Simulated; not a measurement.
# The cost of calculations on C2H6OSn

C2H6OSn (SMILES C[C](=O)[SnH3]) has 10 atoms, and is taken here as neutral and with spin multiplicity 1. A run at the CCSD(T)/def2-TZVPP level (227 basis functions) finished in 2.8 min, on 4 threads of an Arm Neoverse V1. Every run below took under five minutes.

Neighbour distances include: Sn–C 2.22 Å, C–O 1.20 Å, C–C 1.50 Å, Sn–H 1.70 to 1.71 Å. Single points, computed with an electronic-structure code. Settings: core potential. Each one ran with 4 threads of an Arm Neoverse V1.

| Method | Basis | Energy (hartree) | Correlation energy (hartree) | HOMO–LUMO gap (eV) | Dipole (D) | Wall time | Notes |
| --- | --- | --- | --- | --- | --- | --- | --- |
| PBE-D4 | def2-TZVPP (227 functions) | −369.18036 | – | 3.21 | 2.18 | 2.4 s | also forces |
| r²SCAN-D4 | def2-TZVPP (227 functions) | −369.36189 | – | 3.65 | 2.28 | 5.0 s | also forces |
| B3LYP-D4 | def2-TZVPP (227 functions) | −369.45904 | – | 5.19 | 2.31 | 4.3 s | also forces |
| PBE0-D4 | def2-TZVPP (227 functions) | −369.19685 | – | 5.63 | – | 2.7 s |  |
| ωB97X-V | def2-TZVPP (227 functions) | −369.29943 | – | 10.23 | – | 7.5 s |  |
| B2PLYP | def2-TZVPP (227 functions) | −369.03130 | – | – | – | 5.5 s | 7 frozen orbitals |
| MP2 | def2-QZVPP (433 functions) | −368.62073 | −1.15027 | – | – | 26 s | 7 frozen orbitals |
| CCSD(T) | def2-TZVPP (227 functions) | −368.42083 | −0.95926 | – | – | 2.8 min | 7 frozen orbitals |

At the same numerical settings on the same kind of machine, r²SCAN-D4/def2-TZVPP took about 2.1 times as long as PBE-D4/def2-TZVPP, and B3LYP-D4/def2-TZVPP about 1.8 times. No ratio to PBE-D4/def2-TZVPP is drawn for the other higher levels, since the runs differ in settings.

The CCSD(T)/def2-TZVPP run was launched with `dft run in.yaml --threads 4 --pin off --events-out ev --progress --plain --max-ram 10444MiB`.

Each time is the wall time of a single run on a host shared with other jobs, which makes it rough. The program was a development build of December 2026, and later builds may differ in speed. Unless noted, its times include a search for a lower state from other starts. The results hold for the settings shown, and need not be converged.
